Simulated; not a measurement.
# What r²SCAN and PBE0 cost for C4H2F

C4H2F (SMILES [C-]#CC(=C)F) has 7 atoms, and is taken here with a charge of −1 and with spin multiplicity 3, which need not be its ground state. A run at the PBE0/def2-TZVPD level (206 basis functions) finished in 11 s, on 2 threads of an Arm Neoverse V1.

Neighbour distances: C–F 1.40 Å, C–C 1.25 to 1.40 Å, C–H 1.09 Å. Single point, run with an electronic-structure code. Settings: def2-TZVPD (206 functions); unrestricted. PBE0 took 11 s on 2 threads of an Arm Neoverse V1. Result: energy −253.08273 hartree.

Another geometry was used too. Neighbour distances: C–F 1.42 Å, C–C 1.24 to 1.39 Å, C–H 1.08 Å. Single point, run with an electronic-structure code. Settings: def2-SVPD (119 functions); unrestricted; no search from other starts. r²SCAN-D4 took 3.3 s on 2 threads of an Arm Neoverse V1. Result: energy −252.95335 hartree.

The PBE0/def2-TZVPD run was launched with `dft run input.yaml --threads 2 --pin off --max-ram 4350MiB --events-out events.jsonl --progress --plain --runs-dir runs`.

Each time is the wall time of a single run on a host shared with other jobs, which makes it rough. The times of the program are those of a development build of December 2026. Unless noted, its times include a search for a lower state from other starts. The results hold for the settings shown, and need not be converged.
